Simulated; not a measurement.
What PBE and CCSD(T) cost for GeSiH4O

GeSiH4O has 7 atoms, and is taken here as neutral and with spin multiplicity 1. A run at the CCSD(T)/def2-TZVPP level (177 basis functions) finished in 68 s, on 2 threads of an Arm Neoverse V1. Every run below took under five minutes.

Neighbour distances include: Ge–Si 2.38 Å, Ge–O 1.99 Å, Si–O 1.90 Å, Ge–H 1.55 Å. Single points, computed with an electronic-structure code. Settings: def2-TZVPP (177 functions). Each one ran with 2 threads of an Arm Neoverse V1.

Method     Energy (hartree)  Correlation energy (hartree)  HOMO–LUMO gap (eV)  Wall time  Notes
PBE-D4     −2443.59614       –                             –                   2.5 s
r²SCAN-D4  −2444.06137       –                             –                   5.5 s
B3LYP-D4   −2444.21535       –                             –                   3.8 s
PBE0-D4    −2443.67239       –                             4.75                3.7 s
ωB97M-V    −2443.97010       –                             –                   12 s
CCSD(T)    −2442.15934       −0.66780                      –                   68 s       15 frozen orbitals

With matching settings and hardware, r²SCAN-D4 took about 2.2 times as long as PBE-D4, ωB97M-V about 4.9 times and CCSD(T) about 28 times.

The CCSD(T) run was launched with:
    dft run in.yaml --threads 2 --pin off --events-out ev --progress --plain --max-ram 4352MiB

Times are wall-clock times, each measured once on a shared host, where other jobs can slow it. The program was a development build of December 2026, and later builds may differ in speed. Unless noted, its times include a search for a lower state from other starts. The results hold for the settings shown, and need not be converged.
